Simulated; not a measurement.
# CH5Al2 at 6 levels of theory: results, times and hardware

CH5Al2 has 8 atoms, and is taken here as neutral and with spin multiplicity 2. A run at the CCSD(T)/def2-TZVPP level (185 basis functions) finished in 5.1 min, on 2 threads of an Intel Xeon 6975P-C (Granite Rapids). Every run below took under ten minutes.

Neighbour distances: Al–Al 2.64 Å, Al–H 1.62 Å, C–H 1.09 to 1.10 Å. No bond of normal length joins CH4 and Al2H, which come within 2.68 Å. Single points, run with an electronic-structure code. Settings: def2-TZVPP (185 functions); unrestricted. Hardware for each run: 2 threads of an Intel Xeon 6975P-C (Granite Rapids).
- PBE-D4: 7.5 s; energy −525.58592 hartree
- r²SCAN-D4: 21 s; energy −525.82658 hartree
- B3LYP-D4: 7.5 s; energy −525.97747 hartree
- PBE0-D4: 12 s; energy −525.63643 hartree
- ωB97M-V: 30 s; energy −525.83964 hartree
- CCSD(T) (11 frozen orbitals): 5.1 min; energy −524.94347 hartree, correlation energy −0.38174 hartree

No ratio to PBE-D4 is drawn for the higher levels, because of different settings or searches for a lower state. ⟨S²⟩ of the unrestricted determinant reaches 1.00, against 0.75 for a pure spin state. The T1 diagnostic reaches 0.053, so coupled cluster is less dependable here than usual.

The CCSD(T) run was launched with `dft run in.yaml --threads 2 --pin off --events-out ev --progress --plain --max-ram 4352MiB`.

Each time is the wall time of a single run on a shared host, where other jobs can slow it. The program was a development build of December 2026, and later builds may differ in speed. Unless noted, its times include a search for a lower state from other starts. The results hold for the settings shown, and need not be converged.
